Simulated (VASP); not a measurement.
The cost of calculations on Ti2Au

The system is a crystal of composition Ti2Au. A run at the r²SCAN level (3 atoms, 10×10×10 k mesh) took 2.9 min in VASP, with 1 MPI rank on an Intel Xeon Platinum 8488C (Sapphire Rapids). Every run below took under five minutes.

Starting cell: 3 atoms, space group Fm-3m, edges of 4.168 Å, angles of 60°, 17.06 Å³ per atom. Relaxation of cell and atoms, computed with VASP 6.6.1. Settings: plane waves to 500 eV with PAW (Au, Ti_sv); a 10×10×10 k mesh; no spin polarisation. PBEsol took 4.8 min with 1 MPI rank on an Intel Xeon. Result: relaxed volume 19.42 Å³/atom, no gap.

Another cell: 3 atoms, space group Fm-3m, edges of 4.068 Å, angles of 60°, 15.87 Å³ per atom. Single point, run with VASP 6.6.1. Settings: plane waves to 520 eV with PAW (Au, Ti_sv); a 10×10×10 k mesh; no spin polarisation. r²SCAN took 2.9 min with 1 MPI rank on an Intel Xeon Platinum 8488C (Sapphire Rapids). Result: no gap, pressure 45.2 GPa.

The time of r²SCAN includes a first step with PBE, which took 37 s.

Each step of the r²SCAN run was launched with:
    mpirun -np 1 vasp_std > vasp.out

Times are wall-clock times, each measured once on a host shared with other jobs, which makes it rough. Results belong to these settings; their convergence is not shown here.
